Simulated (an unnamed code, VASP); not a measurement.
# Timings for Cs2KCrF6: PBE and HSE06

The system is a crystal of composition Cs2KCrF6. A run at the HSE06 level (10 atoms, 2×2×2 k mesh) finished in 11 min in VASP, on one NVIDIA H100 GPU and 1 MPI rank on an Intel Xeon Platinum 8481C (Sapphire Rapids).

Cell: 10 atoms, space group Fm-3m, edges of 6.367 Å, angles of 60°, 18.25 Å³ per atom. Single point with forces, stress, populations and field gradients, computed with VASP 6.6.1. Settings: plane waves to 520 eV with PAW (Cr_pv, Cs_sv, F, K_sv); a 2×2×2 k mesh; spin-polarised. HSE06 (PRECFOCK = Fast) took 11 min on one NVIDIA H100 GPU and 1 MPI rank on an Intel Xeon Platinum 8481C (Sapphire Rapids). Result: gap 5.86 eV, pressure 0.3 GPa, largest force 0.288 eV/Å, net moment 3.00 μB.

The time of HSE06 includes a first step with PBE, which took 53 s.

The starting cell is the same as above. Relaxation of cell and atoms, run with the unnamed code. Further output: populations and fields on a grid. Settings: plane waves to 420 eV with PAW; a 6×6×6 k mesh; spin-polarised; PBE. Result: relaxed volume 19.16 Å³/atom, gap 2.42 eV, net moment 3.00 μB.

Each step of the HSE06 run was launched with `mpirun -np 1 vasp_std > vasp.out`.

Each time is the wall time of a single run on a host shared with other jobs, which makes it rough. Other jobs may have used the GPU too. The unnamed code was a development build of December 2026. Gaps are read on the k mesh, which can miss the band edges. The results hold for the settings shown, and need not be converged.
